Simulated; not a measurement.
The cost of calculations on CH5ClO

CH5ClO (SMILES CCl.O) has 8 atoms, and is taken here as neutral and with spin multiplicity 1. A run at the CCSD(T)/def2-TZVPPD level (213 basis functions) needed 12 s, on 4 threads of an AMD EPYC 9R45 (Zen 5). Every run below took under a minute.

Neighbour distances: C–Cl 1.78 Å, O–H 0.96 Å, C–H 1.09 Å. No bond of normal length joins H2O and CH3Cl, which come within 2.38 Å. Single points, run with an electronic-structure code. Each run used 4 threads of an AMD EPYC 9R45 (Zen 5).

Method     Basis                        Energy (hartree)  Correlation energy (hartree)  Wall time  Notes
BLYP-D4    def2-TZVPPD (213 functions)  −576.57482        –                             0.55 s
PBE-D4     def2-TZVPPD (213 functions)  −576.28396        –                             0.45 s
B97M-V     def2-TZVPPD (213 functions)  −576.46369        –                             1.4 s
r²SCAN-D4  def2-TZVPPD (213 functions)  −576.51289        –                             0.80 s
HF         STO-3G (24 functions)        −568.68868        –                             0.05 s
B3LYP-D4   def2-TZVPPD (213 functions)  −576.63831        –                             0.70 s
HSE06-D4   def2-TZVPPD (213 functions)  −576.31385        –                             0.75 s
ωB97M-V    def2-TZVPPD (213 functions)  −576.52928        –                             1.4 s
B2PLYP     def2-TZVPPD (213 functions)  −576.39106        –                             1.2 s      7 frozen orbitals
MP2        def2-QZVPPD (373 functions)  −575.91673        −0.69176                      3.2 s      7 frozen orbitals
CCSD(T)    def2-TZVPPD (213 functions)  −575.91027        −0.70270                      12 s       7 frozen orbitals

With matching settings and hardware, ωB97M-V/def2-TZVPPD took about as long as B97M-V/def2-TZVPPD, B2PLYP/def2-TZVPPD about 0.83 times as long and CCSD(T)/def2-TZVPPD about 7.9 times as long. A ratio under one can come from fewer iterations or a quieter host. No ratio to B97M-V/def2-TZVPPD is drawn for B3LYP-D4/def2-TZVPPD, HSE06-D4/def2-TZVPPD or MP2/def2-QZVPPD, because of different settings or a very short run.

The CCSD(T)/def2-TZVPPD run was launched with:
    dft run in.yaml --threads 4 --pin off --events-out ev --progress --plain --max-ram 9574MiB

Times are wall-clock times, each measured once on a host shared with other jobs, which makes it rough. The times of the program are those of a development build of December 2026. Unless noted, its times include a search for a lower state from other starts. Results belong to these settings; their convergence is not shown here.
